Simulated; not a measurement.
# Timings for BSi2H5: PBE, CCSD(T) and more

BSi2H5 (SMILES B=[SiH][SiH3]) has 8 atoms, and is taken here as neutral and with spin multiplicity 1. A run at the CCSD(T)/def2-TZVPP level (185 basis functions) finished in 23 s, on 2 threads of an AMD EPYC 7R32. Every run below took under a minute.

Neighbour distances: Si–Si 2.32 Å, B–Si 1.83 Å, Si–H 1.48 to 1.49 Å, B–H 1.18 Å. Single points, computed with an electronic-structure code. Settings: def2-TZVPP (185 functions). Each run used 2 threads of an AMD EPYC 7R32.

| Method | Energy (hartree) | Correlation energy (hartree) | HOMO–LUMO gap (eV) | Wall time | Notes |
| --- | --- | --- | --- | --- | --- |
| PBE-D4 | −606.40563 | – | – | 1.9 s |  |
| r²SCAN-D4 | −606.67627 | – | – | 2.9 s |  |
| B3LYP-D4 | −606.81279 | – | – | 2.4 s |  |
| PBE0-D4 | −606.46815 | – | 3.26 | 2.5 s |  |
| ωB97M-V | −606.67520 | – | – | 7.5 s |  |
| CCSD(T) | −605.78112 | −0.41039 | – | 23 s | 11 frozen orbitals |

On like hardware and at like settings, r²SCAN-D4 took about 1.5 times as long as PBE-D4, ωB97M-V about 4.0 times and CCSD(T) about 12 times.

The CCSD(T) run was launched with `dft run in.yaml --threads 2 --pin off --events-out ev --progress --plain --max-ram 4352MiB`.

Each time is the wall time of a single run on a shared host, where other jobs can slow it. The times of the program are those of a development build of December 2026. Unless noted, its times include a search for a lower state from other starts. Results belong to these settings; their convergence is not shown here.
